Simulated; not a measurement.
Timings for InSiPH5O: r²SCAN, CCSD(T) and more

InSiPH5O has 9 atoms, and is taken here with a charge of +1 and with spin multiplicity 1. A run at the CCSD(T)/def2-SVP level (101 basis functions) took 13 s, on 2 threads of an Intel Xeon Platinum 8259CL (Cascade Lake). Every run below took under a minute.

Neighbour distances include: In–O 2.16 Å, Si–P 2.38 Å, Si–O 1.60 Å, P–H 1.41 to 1.42 Å. Single points, run with an electronic-structure code. Settings: core potential. Each one ran with 2 threads of an Intel Xeon Platinum 8259CL (Cascade Lake).

Method   Basis                       Energy (hartree)  Correlation energy (hartree)  HOMO–LUMO gap (eV)  Wall time  Notes
PBE0     def2-TZVPD (227 functions)  −898.78114        –                             6.46                12 s       also forces
MP2      def2-TZVPP (235 functions)  −897.37494        −0.77506                      –                   9.3 s      15 frozen orbitals
CCSD(T)  def2-SVP (101 functions)    −896.80059        −0.53160                      –                   13 s       15 frozen orbitals

No ratio to PBE0/def2-TZVPD is drawn for MP2/def2-TZVPP or CCSD(T)/def2-SVP, since the runs differ in settings.

Another geometry was used too. Neighbour distances include: In–O 2.27 Å, Si–P 2.51 Å, Si–O 1.55 Å, P–H 1.38 Å. Single point, computed with an electronic-structure code. Settings: def2-SVP (101 functions); no search from other starts; core potential. r²SCAN-D4 took 2.1 s on 2 threads of an Intel Xeon Platinum 8259CL (Cascade Lake). Result: energy −898.75872 hartree, HOMO–LUMO gap 5.35 eV.

The CCSD(T)/def2-SVP run was launched with:
    dft run input.yaml --threads 2 --pin off --max-ram 4350MiB --events-out events.jsonl --progress --plain --runs-dir runs

Each time is the wall time of a single run on a shared host, where other jobs can slow it. The program was a development build of December 2026, and later builds may differ in speed. Unless noted, its times include a search for a lower state from other starts. Results belong to these settings; their convergence is not shown here.
